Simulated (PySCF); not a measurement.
# How long does B3LYP take for C3H6GeO2?

C3H6GeO2 (SMILES [CH3][GeH]([CH]=O)[CH]=O) has 12 atoms, and is taken here as neutral and with spin multiplicity 1. An NMR calculation at the B3LYP/pcSseg-1 level (156 basis functions) needed 18 s in PySCF, on 1 thread of an Arm Neoverse V1.

Neighbour distances: Ge–C 1.94 to 2.01 Å, C–O 1.20 Å, Ge–H 1.54 Å, C–H 1.10 to 1.13 Å. NMR calculations, run with PySCF 2.14.0 (with in-house routines). Settings: pcSseg-1 (156 functions); density fitting. Each run used 1 thread of an Arm Neoverse V1.
- BLYP: 26 s; mean C shielding 25.7 ppm, mean H shielding 26.16 ppm, HOMO–LUMO gap 2.53 eV
- PBE: 25 s; mean C shielding 30.7 ppm, mean H shielding 25.96 ppm, HOMO–LUMO gap 2.48 eV
- B3LYP: 18 s; mean C shielding 28.3 ppm, mean H shielding 26.26 ppm, HOMO–LUMO gap 4.49 eV
- PBE0: 17 s; mean C shielding 33.7 ppm, mean H shielding 26.13 ppm, HOMO–LUMO gap 4.94 eV
- WP04: 17 s; mean C shielding 19.4 ppm, mean H shielding 26.64 ppm, HOMO–LUMO gap 3.97 eV

On like hardware and at like settings, PBE0 took about 0.66 times as long as PBE. A ratio under one can come from fewer iterations or a quieter host. No ratio to PBE is drawn for WP04, because of possibly different loads on the hosts.

Times are wall-clock times, each measured once on a shared host, where other jobs can slow it. Results belong to these settings; their convergence is not shown here.
